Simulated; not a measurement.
# The cost of calculations on Li2Sc2H2Te3

The system is a crystal of composition Li2Sc2H2Te3. A run at the r²SCAN level (9 atoms, 12×12×12 k mesh) finished in 93 s, on 1 thread of an Intel Xeon 6975P-C (Granite Rapids).

Cell: 9 atoms, space group R-3m, edges of 14.200 Å, angles of 15.5°, 19.82 Å³ per atom. Single points with forces and stress, computed with an electronic-structure code. Settings: a 12×12×12 k mesh; no spin polarisation. Each run used 1 thread of an Intel Xeon 6975P-C (Granite Rapids).

| Method | Basis | Gap (eV) | Pressure (GPa) | Largest force (eV/Å) | Wall time | Notes |
| --- | --- | --- | --- | --- | --- | --- |
| PBE | PAW, 420 eV | none | 0.0 | 0.009 | 3.4 min | also bands on a path, DOS, Bader charges, populations and fields on a grid |
| r²SCAN | PAW, 500 eV | none | −0.1 | 0.171 | 93 s |  |

No ratio is drawn from the two times, since the runs differ in settings.

The r²SCAN run was launched with `dft run input.yaml --threads 1 --pin off --max-ram 2560MiB --backend cpu --events-out ev --progress --plain --runs-dir out`.

Each time is the wall time of a single run on a host shared with other jobs, which makes it rough. The program was a development build of December 2026, and later builds may differ in speed. Results belong to these settings; their convergence is not shown here.
